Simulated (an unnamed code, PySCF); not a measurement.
Timings for MoHS2OCl: BLYP, CCSD(T) and more

MoHS2OCl (SMILES [OH][Mo](=[S])(=[S])[Cl]) has 6 atoms, and is taken here as neutral and with spin multiplicity 1. A run at the CCSD(T)/def2-TZVPP level (227 basis functions) finished in 2.9 min in the unnamed code, on 4 threads of an Arm Neoverse V2.

Neighbour distances: Mo–Cl 2.24 Å, Mo–S 2.09 Å, Mo–O 1.85 Å, O–H 0.96 Å. Single points, run with the unnamed code. Settings: core potential. Hardware for each run: 4 threads of an Arm Neoverse V2.

Method        Basis                       Energy (hartree)  Correlation energy (hartree)  HOMO–LUMO gap (eV)  Dipole (D)  Wall time  Notes
BLYP-D4       def2-TZVPP (227 functions)  −1400.90027       –                             2.35                –           1.9 s
revPBE-D4     def2-TZVPP (227 functions)  −1400.73718       –                             2.39                –           1.9 s
B97M-V        def2-TZVPP (227 functions)  −1400.55628       –                             2.72                –           9.0 s
r²SCAN-D4     def2-TZVPP (227 functions)  −1400.82767       –                             2.62                2.25        6.0 s      also forces
CAM-B3LYP-D4  def2-TZVPP (227 functions)  −1400.83852       –                             6.27                –           4.3 s
HSE06-D4      def2-TZVPP (227 functions)  −1400.34526       –                             3.34                –           3.9 s
PBE0-D4       def2-TZVPP (227 functions)  −1400.37052       –                             4.09                –           3.6 s
PBE-QIDH      def2-TZVPP (227 functions)  −1400.04466       –                             –                   –           6.5 s      16 frozen orbitals
MP2           def2-QZVPP (378 functions)  −1399.28770       −1.53327                      –                   –           23 s       16 frozen orbitals
RPA@PBE       def2-TZVPP (227 functions)  −1399.65355       −2.02536                      –                   –           4.3 s      16 frozen orbitals
CCSD(T)       def2-TZVPP (227 functions)  −1399.15490       −1.44412                      –                   –           2.9 min    16 frozen orbitals

With matching settings and hardware, PBE-QIDH/def2-TZVPP took about 3.4 times as long as BLYP-D4/def2-TZVPP, RPA@PBE/def2-TZVPP about 2.3 times and CCSD(T)/def2-TZVPP about 92 times. No ratio to BLYP-D4/def2-TZVPP is drawn for r²SCAN-D4/def2-TZVPP or MP2/def2-QZVPP, since the runs differ in settings.

Neighbour distances: Mo–Cl 2.24 Å, Mo–S 2.09 Å, Mo–O 1.85 Å, O–H 0.96 Å. Single points, computed with PySCF 2.14.0. Settings: def2-SVP (104 functions); core potential. Hardware for each run: 1 thread of an Intel Xeon at 2.5 GHz (Skylake/Cascade Lake).

Method  Energy (hartree)  Correlation energy (hartree)  HOMO–LUMO gap (eV)  Dipole (D)  Notes
HF      −1397.14778       –                             9.58                2.19        also forces
PBE0    −1399.80859       –                             4.14                2.30        also forces
CCSD    −1398.14658       −0.99880                      –                   –           16 frozen orbitals

The CCSD(T)/def2-TZVPP run was launched with:
    dft run in.yaml --threads 4 --pin off --events-out ev --progress --plain --max-ram 10444MiB

Each time is the wall time of a single run on a host shared with other jobs, which makes it rough. The unnamed code was a development build of December 2026, and later builds may differ in speed. Unless noted, its times include a search for a lower state from other starts. Results belong to these settings; their convergence is not shown here.
